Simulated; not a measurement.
# Mo2Si: results and run times by method

Mo2Si has 3 atoms, and is taken here as neutral and with spin multiplicity 3, which need not be its ground state. A run at the RPA@PBE/def2-TZVP level (117 basis functions) finished in 3.8 s, on 4 threads of an AMD EPYC 7B13 (Zen 3), building on an earlier run. Every run below took under a minute.

Neighbour distances: Mo–Mo 2.11 Å, Mo–Si 2.41 Å. Single points, run with an electronic-structure code. Settings: def2-TZVP (117 functions); unrestricted; no search from other starts; core potential; started from an earlier run. Each run used 4 threads of an AMD EPYC 7B13 (Zen 3).

| Method | Energy (hartree) | Correlation energy (hartree) | Wall time | Notes |
| --- | --- | --- | --- | --- |
| PBE-D4 | −425.73472 | – | 4.2 s |  |
| B97M-V | −425.71057 | – | 19 s |  |
| r²SCAN-D4 | −425.83623 | – | 13 s |  |
| CAM-B3LYP-D4 | −425.65254 | – | 6.5 s |  |
| LC-ωPBE | −425.62577 | – | 6.5 s |  |
| r²SCAN0-D4 | −425.70595 | – | 12 s |  |
| PBE-QIDH | −425.33840 | – | 10 s | 5 frozen orbitals |
| MP2 | −424.68872 | −0.83392 | 2.4 s | 5 frozen orbitals |
| RPA@PBE | −425.11981 | −1.41704 | 3.8 s | 5 frozen orbitals |

No ratio to PBE-D4 is drawn for the higher levels, because of a start from an earlier run. ⟨S²⟩ of the unrestricted determinant reaches 5.38, against 2.00 for a pure spin state.

The RPA@PBE run was launched with `dft run in.yaml --threads 4 --pin off --events-out ev --progress --plain --max-ram 3916MiB`.

Each time is the wall time of a single run on a host shared with other jobs, which makes it rough. The times of the program are those of a development build of December 2026. Results belong to these settings; their convergence is not shown here.
